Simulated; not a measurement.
# Timings for LiW32S64: r²SCAN and HSE06

The system is a supercell of composition LiW32S64 with a charge of +1 per cell. A run at the HSE06 level (97 atoms, 1×1×1 shifted k mesh) finished in 25 s, on one NVIDIA H100 GPU and 4 threads of an AMD EPYC 7R13 (Zen 3). Every run below took under a minute.

Cell: 97 atoms, edges of 12.508, 12.508 and 12.165 Å, angles of 90°, 90° and 120°, 16.99 Å³ per atom. Single points with forces, computed with an electronic-structure code. Settings: a 1×1×1 shifted k mesh; no spin polarisation. Each run used one NVIDIA H100 GPU and 4 threads of an AMD EPYC 7R13 (Zen 3).

| Method | Basis | Gap (eV) | Largest force (eV/Å) | Wall time |
| --- | --- | --- | --- | --- |
| r²SCAN | PAW (an earlier set), 500 eV | 1.60 | 0.292 | 3.1 s |
| HSE06 | PAW (an earlier set), 420 eV | 2.05 | 0.521 | 25 s |

No cost ratio is given, since the runs differ in settings.

Times are wall-clock times, each measured once on a host shared with other jobs, which makes it rough. Other jobs may have used the GPU too. The program was a development build of December 2026, and later builds may differ in speed. Gaps lie between the cell's highest filled and lowest empty level on the k mesh. Results belong to these settings; their convergence is not shown here.
